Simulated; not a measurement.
The cost of calculations on CH2BLiZn

CH2BLiZn has 6 atoms, and is taken here as neutral and with spin multiplicity 1. A run at the r²SCAN-D4/def2-SVP level (78 basis functions) took 1.5 s, on 2 threads of an Arm Neoverse V1. Every run below took under ten seconds.

Neighbour distances include: Zn–B 1.89 Å, Li–Zn 2.71 Å, B–C 1.32 Å, Li–C 2.21 Å. Single points, run with an electronic-structure code. Hardware for each run: 2 threads of an Arm Neoverse V1.

Method     Basis                    Energy (hartree)  Wall time  Notes
r²SCAN-D4  def2-SVP (78 functions)  −1850.50313       1.5 s      no search from other starts
HF         STO-3G (35 functions)    −1827.41363       0.52 s

No cost ratio is given, since the runs differ in settings.

The r²SCAN-D4/def2-SVP run was launched with:
    dft run input.yaml --threads 2 --pin off --max-ram 4350MiB --events-out events.jsonl --progress --plain --runs-dir runs

Each time is the wall time of a single run on a shared host, where other jobs can slow it. The times of the program are those of a development build of December 2026. Unless noted, its times include a search for a lower state from other starts. The results hold for the settings shown, and need not be converged.
